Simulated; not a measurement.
# CHGaOZn at 2 levels of theory: results, times and hardware

CHGaOZn has 5 atoms, and is taken here as neutral and with spin multiplicity 1. A run at the r²SCAN-D4/def2-SVP level (96 basis functions) finished in 1.4 s, on 2 threads of an AMD EPYC 7R43 (Zen 3). Every run below took under ten seconds.

Neighbour distances: Zn–Ga 2.71 Å, Zn–O 2.26 Å, Ga–C 2.13 Å, C–O 1.18 Å. No bond of normal length joins CGaOZn and H, which come within 1.80 Å. Single points, run with an electronic-structure code. Hardware for each run: 2 threads of an AMD EPYC 7R43 (Zen 3).

| Method | Basis | Energy (hartree) | Wall time | Notes |
| --- | --- | --- | --- | --- |
| r²SCAN-D4 | def2-SVP (96 functions) | −3817.41180 | 1.4 s | no search from other starts |
| HF | STO-3G (47 functions) | −3769.74069 | 2.1 s |  |

No cost ratio is given, since the runs differ in settings.

The r²SCAN-D4/def2-SVP run was launched with `dft run input.yaml --threads 2 --pin off --max-ram 4350MiB --events-out events.jsonl --progress --plain --runs-dir runs`.

Times are wall-clock times, each measured once on a shared host, where other jobs can slow it. The program was a development build of December 2026, and later builds may differ in speed. Unless noted, its times include a search for a lower state from other starts. The results hold for the settings shown, and need not be converged.
